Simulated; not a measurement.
# What r²SCAN and CCSD(T) cost for C5H4OS3

C5H4OS3 (SMILES O=C1C(=S)CSC=C1S) has 13 atoms, and is taken here as neutral and with spin multiplicity 1. A run at the CCSD(T)/def2-SVP level (158 basis functions) needed 3.2 min, on 2 threads of an Intel Xeon at 2.5 GHz (Skylake/Cascade Lake). Every run below took under five minutes.

Neighbour distances include: C–S 1.64 to 1.84 Å, C–O 1.23 Å, C–C 1.38 to 1.51 Å, S–H 1.38 Å. Single points, computed with an electronic-structure code. Hardware for each run: 2 threads of an Intel Xeon at 2.5 GHz (Skylake/Cascade Lake).
- MP2 (def2-TZVPP, 368 functions; 21 frozen orbitals): 2.0 min; energy −1460.73166 hartree, correlation energy −1.54257 hartree
- CCSD(T) (def2-SVP, 158 functions; 21 frozen orbitals): 3.2 min; energy −1459.81307 hartree, correlation energy −1.34354 hartree

No ratio is drawn from the two times, since the runs differ in settings.

Another geometry was used too. Neighbour distances include: C–S 1.63 to 1.83 Å, C–O 1.21 Å, C–C 1.35 to 1.49 Å, S–H 1.34 Å. Single point, run with an electronic-structure code. Settings: def2-SVP (158 functions); no search from other starts. r²SCAN-D4 took 9.6 s on 2 threads of an Intel Xeon at 2.5 GHz (Skylake/Cascade Lake). Result: energy −1461.90077 hartree, HOMO–LUMO gap 1.47 eV.

The CCSD(T)/def2-SVP run was launched with `dft run input.yaml --threads 2 --pin off --max-ram 5220MiB --events-out events.jsonl --progress --plain --runs-dir runs`.

Each time is the wall time of a single run on a host shared with other jobs, which makes it rough. The times of the program are those of a development build of December 2026. Unless noted, its times include a search for a lower state from other starts. Results belong to these settings; their convergence is not shown here.
